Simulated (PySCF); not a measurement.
# What BLYP and B3LYP cost for BiF3

BiF3 has 4 atoms, and is taken here with a charge of +2 and with spin multiplicity 1. A run at the B3LYP level (68 basis functions) finished in 1.6 s in PySCF, on 2 threads of an Arm Neoverse V1, building on an earlier run. Every run below took under ten seconds.

Neighbour distances: Bi–F 2.00 Å. Single points with forces, computed with PySCF 2.14.0. Settings: Bi def2-SVP with ECP60, F def2-SVP (68 functions); density fitting; started from an earlier run. Each one ran with 2 threads of an Arm Neoverse V1.
- BLYP: 1.7 s; energy −512.82933 hartree, HOMO–LUMO gap 1.28 eV
- r²SCAN: 2.3 s; energy −512.81320 hartree, HOMO–LUMO gap 1.78 eV
- HF: 0.80 s; energy −510.49363 hartree, HOMO–LUMO gap 12.03 eV
- B3LYP: 1.6 s; energy −512.89558 hartree, HOMO–LUMO gap 3.63 eV

No ratio to BLYP is drawn for r²SCAN or B3LYP, because of a start from an earlier run.

The B3LYP run was launched with `OMP_NUM_THREADS=2 python run.py`.

Times are wall-clock times, each measured once on a host shared with other jobs, which makes it rough. Results belong to these settings; their convergence is not shown here.
